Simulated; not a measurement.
# Timings for Mo18S35F: PBE, HSE06 and more

The system is a supercell of composition Mo18S35F with a charge of −1 per cell. A run at the HSE06 level (54 atoms, 1×1×1 shifted k mesh) took 15 s, on one NVIDIA H100 GPU and 2 threads of an AMD EPYC 7R13 (Zen 3), building on an earlier run. Every run below took under a minute.

Cell: 54 atoms, edges of 9.367, 9.367 and 12.083 Å, angles of 90°, 90° and 120°, 17.00 Å³ per atom. Single points with forces, run with an electronic-structure code. Settings: a 1×1×1 shifted k mesh; no spin polarisation. Each run used one NVIDIA H100 GPU and 2 threads of an AMD EPYC 7R13 (Zen 3).
- PBE (plane waves to 550 eV with PAW (an earlier set)): 2.8 s; gap 0.47 eV, largest force 0.005 eV/Å
- r²SCAN (plane waves to 500 eV with PAW (an earlier set)): 2.7 s; gap 0.53 eV, largest force 0.254 eV/Å
- HSE06 (plane waves to 420 eV with PAW (an earlier set); started from an earlier run; also populations and analysis of states): 15 s; gap 0.96 eV, largest force 0.593 eV/Å

No ratio to PBE is drawn for r²SCAN or HSE06, since the runs differ in settings. At one k point in this cell, the results of HSE06 may be off.

Times are wall-clock times, each measured once on a host shared with other jobs, which makes it rough. Other jobs may have used the GPU too. The program was a development build of December 2026, and later builds may differ in speed. Gaps lie between the cell's highest filled and lowest empty level on the k mesh. The 1×1×1 mesh is coarse, and a denser one would cost more. The results hold for the settings shown, and need not be converged.
